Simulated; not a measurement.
# How long does HSE06 take for Si48C47BiH?

The system is a supercell of composition Si48C47BiH. A run at the HSE06 level (97 atoms, 1×1×1 shifted k mesh) took 5.6 min, on 7 threads of an Arm Neoverse V2. Every run below took under ten minutes.

Starting cell: 97 atoms, edges of 9.234, 10.663 and 10.076 Å, angles of 90°, 10.23 Å³ per atom. Relaxation of the atoms, computed with an electronic-structure code. Further output: populations. Settings: plane waves to 420 eV with PAW; a 1×1×1 shifted k mesh; no spin polarisation; symmetry off. PBEsol took 79 s on 7 threads of an Arm Neoverse V2. Result: gap 1.57 eV.

Cell: 97 atoms, edges of 9.234, 10.663 and 10.076 Å, angles of 90°, 10.23 Å³ per atom. Its atoms' positions may differ from those above. Single point with forces, populations and analysis of states, run with an electronic-structure code. Settings: plane waves to 420 eV with PAW; a 1×1×1 shifted k mesh; no spin polarisation; symmetry off. HSE06 took 5.6 min on 7 threads of an Arm Neoverse V2. Result: largest force 0.409 eV/Å.

At one k point in this cell, the results of HSE06 may be off.

The HSE06 run was launched with `dft run in.yaml --threads 7 --pin off --max-ram 13300MiB --runs-dir r --events-out ev --progress --plain`.

Each time is the wall time of a single run on a shared host, where other jobs can slow it. The program was a development build of December 2026, and later builds may differ in speed. Gaps lie between the cell's highest filled and lowest empty level on the k mesh. The results hold for the settings shown, and need not be converged.
